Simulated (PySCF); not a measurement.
# How long does B3LYP take for CeNH3Cl3?

CeNH3Cl3 has 8 atoms, and is taken here with a charge of +1 and with spin multiplicity 1. A run at the B3LYP level (113 basis functions) finished in 8.0 s in PySCF, on 2 threads of an Arm Neoverse V1, building on an earlier run. Every run below took under ten seconds.

Neighbour distances: Ce–Cl 2.44 Å, Ce–N 2.49 Å, N–H 1.03 Å. Single points with forces, run with PySCF 2.14.0. Settings: Ce lcecp-2-SVP with ECP46, Cl def2-SVP, N def2-SVP, H def2-SVP (113 functions); density fitting; started from an earlier run. Each one ran with 2 threads of an Arm Neoverse V1.

| Method | Energy (hartree) | HOMO–LUMO gap (eV) | Wall time |
| --- | --- | --- | --- |
| revPBE | −1475.04187 | 4.48 | 8.5 s |
| B3LYP | −1475.31616 | 6.03 | 8.0 s |

No cost ratio is given, because of a start from an earlier run.

The B3LYP run was launched with `OMP_NUM_THREADS=2 python run.py`.

Each time is the wall time of a single run on a host shared with other jobs, which makes it rough. The results hold for the settings shown, and need not be converged.
